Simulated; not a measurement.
# Timings for Al3Si: PBE, PBE0 and more

Al3Si has 4 atoms, and is taken here with a charge of +1 and with spin multiplicity 3, which need not be its ground state. A run at the PBE0-D4/def2-TZVP level (148 basis functions) took 3.6 s, on 4 threads of an Intel Xeon 6975P-C (Granite Rapids).

Neighbour distances: Al–Si 2.38 to 2.69 Å, Al–Al 2.55 Å. Single points, run with an electronic-structure code. Settings: def2-TZVP (148 functions); unrestricted; no search from other starts. Each one ran with 4 threads of an Intel Xeon 6975P-C (Granite Rapids).
- PBE-D4 (started from an earlier run): 1.1 s; energy −1015.95099 hartree
- r²SCAN-D4 (started from an earlier run): 5.0 s; energy −1016.37007 hartree
- PBE0-D4: 3.6 s; energy −1016.02288 hartree

No ratio to PBE-D4 is drawn for r²SCAN-D4 or PBE0-D4, because of different settings or a start from an earlier run.

The PBE0-D4 run was launched with `dft run in.yaml --threads 4 --pin off --events-out ev --progress --plain --max-ram 3916MiB`.

Times are wall-clock times, each measured once on a shared host, where other jobs can slow it. The times of the program are those of a development build of December 2026. The results hold for the settings shown, and need not be converged.
